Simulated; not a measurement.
# How long does CCSD(T) take for CH5AlN?

CH5AlN (SMILES N[CH][AlH2]) has 8 atoms, and is taken here as neutral and with spin multiplicity 2. A run at the CCSD(T)/def2-TZVPP level (174 basis functions) needed 97 s, on 2 threads of an Intel Xeon 6975P-C (Granite Rapids).

Neighbour distances include: Al–C 1.91 Å, C–N 1.36 Å, Al–H 1.59 Å, N–H 1.00 Å. Single points, computed with an electronic-structure code. Settings: def2-TZVPP (174 functions); unrestricted. Each one ran with 2 threads of an Intel Xeon 6975P-C (Granite Rapids).
- PBE-D4: 2.1 s; energy −338.02402 hartree
- r²SCAN-D4: 3.2 s; energy −338.19990 hartree
- B3LYP-D4: 2.5 s; energy −338.32110 hartree
- PBE0-D4: 2.5 s; energy −338.05525 hartree
- ωB97M-V: 6.5 s; energy −338.21264 hartree
- CCSD(T) (7 frozen orbitals): 97 s; energy −337.64285 hartree, correlation energy −0.50034 hartree

No ratio to PBE-D4 is drawn for the higher levels, because of different settings or searches for a lower state.

The CCSD(T) run was launched with `dft run in.yaml --threads 2 --pin off --events-out ev --progress --plain --max-ram 4352MiB`.

Each time is the wall time of a single run on a host shared with other jobs, which makes it rough. The program was a development build of December 2026, and later builds may differ in speed. Unless noted, its times include a search for a lower state from other starts. Results belong to these settings; their convergence is not shown here.
